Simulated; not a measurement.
# The cost of calculations on C2H9ClSi2

C2H9ClSi2 (SMILES [SiH3]C[SiH2]CCl) has 14 atoms, and is taken here as neutral and with spin multiplicity 1. A run at the r²SCAN-D4/def2-SVP level (127 basis functions) took 1.5 s, on 2 threads of an Intel Xeon 6975P-C (Granite Rapids). Every run below took under ten seconds.

Neighbour distances: C–Cl 1.78 Å, Si–C 1.89 to 1.91 Å, Si–H 1.46 to 1.47 Å, C–H 1.09 Å. Single points, run with an electronic-structure code. Hardware for each run: 2 threads of an Intel Xeon 6975P-C (Granite Rapids).

| Method | Basis | Energy (hartree) | HOMO–LUMO gap (eV) | Wall time | Notes |
| --- | --- | --- | --- | --- | --- |
| r²SCAN-D4 | def2-SVP (127 functions) | −1120.29614 | 6.73 | 1.5 s | no search from other starts |
| HF | STO-3G (46 functions) | −1105.87982 | – | 0.24 s |  |

No ratio is drawn from the two times, since the runs differ in settings.

The r²SCAN-D4/def2-SVP run was launched with `dft run input.yaml --threads 2 --pin off --max-ram 5220MiB --events-out events.jsonl --progress --plain --runs-dir runs`.

Each time is the wall time of a single run on a shared host, where other jobs can slow it. The program was a development build of December 2026, and later builds may differ in speed. Unless noted, its times include a search for a lower state from other starts. The results hold for the settings shown, and need not be converged.
